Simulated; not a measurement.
# C2H6AlBO at 8 levels of theory: results, times and hardware

C2H6AlBO (SMILES O[CH2][Al]1[BH][CH2]1) has 11 atoms, and is taken here as neutral and with spin multiplicity 1. A run at the CCSD(T)/def2-TZVPP level (250 basis functions) needed 1.9 min, on 4 threads of an Arm Neoverse V1. Every run below took under five minutes.

Neighbour distances include: Al–C 1.99 to 2.14 Å, Al–B 1.96 Å, C–O 1.43 Å, B–C 1.46 Å. Single points, computed with an electronic-structure code. Hardware for each run: 4 threads of an Arm Neoverse V1.

| Method | Basis | Energy (hartree) | Correlation energy (hartree) | HOMO–LUMO gap (eV) | Dipole (D) | Wall time | Notes |
| --- | --- | --- | --- | --- | --- | --- | --- |
| PBE-D4 | def2-TZVPP (250 functions) | −421.96559 | – | 3.45 | 2.26 | 2.4 s | also forces |
| r²SCAN-D4 | def2-TZVPP (250 functions) | −422.19363 | – | 3.85 | 2.24 | 4.3 s | also forces |
| PBE0-D4 | def2-TZVPP (250 functions) | −421.99964 | – | 5.29 | – | 2.6 s |  |
| ωB97M-V | def2-TZVPP (250 functions) | −422.22630 | – | 8.98 | 2.18 | 11 s | also forces |
| ωB97X-V | def2-TZVPP (250 functions) | −422.22254 | – | 9.38 | – | 7.0 s |  |
| B2PLYP | def2-TZVPP (250 functions) | −422.05322 | – | – | – | 5.5 s | 9 frozen orbitals |
| MP2 | def2-QZVPP (478 functions) | −421.50354 | −0.81767 | – | – | 26 s | 9 frozen orbitals |
| CCSD(T) | def2-TZVPP (250 functions) | −421.50895 | −0.83821 | – | – | 1.9 min | 9 frozen orbitals |

With matching settings and hardware, r²SCAN-D4/def2-TZVPP took about 1.8 times as long as PBE-D4/def2-TZVPP, and ωB97M-V/def2-TZVPP about 4.5 times. No ratio to PBE-D4/def2-TZVPP is drawn for the other higher levels, since the runs differ in settings.

The CCSD(T)/def2-TZVPP run was launched with `dft run in.yaml --threads 4 --pin off --events-out ev --progress --plain --max-ram 10444MiB`.

Each time is the wall time of a single run on a host shared with other jobs, which makes it rough. The program was a development build of December 2026, and later builds may differ in speed. Unless noted, its times include a search for a lower state from other starts. Results belong to these settings; their convergence is not shown here.
